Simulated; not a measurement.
# C2H2ClFOSi: results and run times by method

C2H2ClFOSi has 8 atoms, and is taken here as neutral and with spin multiplicity 3, which need not be its ground state. A run at the B97/pcseg-2 level (216 basis functions) took 11 s, on 4 threads of an AMD EPYC 7B13 (Zen 3).

Neighbour distances include: Si–Cl 2.03 Å, Si–O 1.69 Å, Si–C 1.84 to 2.18 Å, C–F 1.32 Å. Single points, computed with an electronic-structure code. Hardware for each run: 4 threads of an AMD EPYC 7B13 (Zen 3).

| Method | Basis | Energy (hartree) | Dipole (D) | Wall time | Notes |
| --- | --- | --- | --- | --- | --- |
| B97 | pcseg-2 (216 functions) | −1002.01078 | – | 11 s | unrestricted |
| r²SCANh-D3(BJ)-ATM | cc-pVTZ (216 functions) | −1001.99562 | 0.92 | 43 s | restricted open-shell; also forces |

No ratio is drawn from the two times, since the runs differ in settings.

The B97/pcseg-2 run was launched with `dft run in.yaml --threads 4 --pin off --events-out ev --progress --plain --max-ram 10444MiB`.

Each time is the wall time of a single run on a host shared with other jobs, which makes it rough. The times of the program are those of a development build of December 2026. Unless noted, its times include a search for a lower state from other starts. Results belong to these settings; their convergence is not shown here.
